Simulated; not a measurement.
# AlSiH3O2 at 2 levels of theory: results, times and hardware

AlSiH3O2 (SMILES [OH][Al][O][SiH2+]) has 7 atoms, and is taken here with a charge of +1 and with spin multiplicity 2. A run at the r²SCAN-D4/def2-SVP level (79 basis functions) needed 2.5 s, on 2 threads of an Arm Neoverse V1. Every run below took under ten seconds.

Neighbour distances: Si–O 1.57 Å, Al–O 1.63 to 1.84 Å, Si–H 1.45 Å, O–H 0.95 Å. Single points, computed with an electronic-structure code. Settings: unrestricted. Hardware for each run: 2 threads of an Arm Neoverse V1.

| Method | Basis | Energy (hartree) | Wall time | Notes |
| --- | --- | --- | --- | --- |
| r²SCAN-D4 | def2-SVP (79 functions) | −683.53620 | 2.5 s | no search from other starts |
| HF | STO-3G (31 functions) | −673.83445 | 0.66 s |  |

No cost ratio is given, since the runs differ in settings.

The r²SCAN-D4/def2-SVP run was launched with `dft run input.yaml --threads 2 --pin off --max-ram 4350MiB --events-out events.jsonl --progress --plain --runs-dir runs`.

Times are wall-clock times, each measured once on a host shared with other jobs, which makes it rough. The program was a development build of December 2026, and later builds may differ in speed. Unless noted, its times include a search for a lower state from other starts. Results belong to these settings; their convergence is not shown here.
